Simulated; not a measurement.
# C5H5FOS: results and run times by method

C5H5FOS (SMILES COc1ccsc1F) has 13 atoms, and is taken here as neutral and with spin multiplicity 1. A run at the CCSD(T)/def2-SVP level (141 basis functions) took 62 s, on 2 threads of an Arm Neoverse V1. Every run below took under five minutes.

Neighbour distances include: C–S 1.72 to 1.73 Å, C–F 1.32 Å, C–O 1.35 to 1.40 Å, C–C 1.37 to 1.43 Å. Single points, run with an electronic-structure code. Each one ran with 2 threads of an Arm Neoverse V1.
- MP2 (def2-TZVPP, 329 functions; 12 frozen orbitals): 19 s; energy −765.63432 hartree, correlation energy −1.45364 hartree
- CCSD(T) (def2-SVP, 141 functions; 12 frozen orbitals): 62 s; energy −764.85094 hartree, correlation energy −1.24395 hartree

No ratio is drawn from the two times, since the runs differ in settings.

Another geometry was used too. Neighbour distances include: C–S 1.72 to 1.73 Å, C–F 1.34 Å, C–O 1.36 to 1.41 Å, C–C 1.36 to 1.42 Å. Single point, run with an electronic-structure code. Settings: def2-SVP (141 functions); no search from other starts. r²SCAN-D4 took 3.6 s on 2 threads of an Arm Neoverse V1. Result: energy −766.13114 hartree, HOMO–LUMO gap 4.18 eV.

The CCSD(T)/def2-SVP run was launched with `dft run input.yaml --threads 2 --pin off --max-ram 5220MiB --events-out events.jsonl --progress --plain --runs-dir runs`.

Times are wall-clock times, each measured once on a host shared with other jobs, which makes it rough. The program was a development build of December 2026, and later builds may differ in speed. Unless noted, its times include a search for a lower state from other starts. The results hold for the settings shown, and need not be converged.
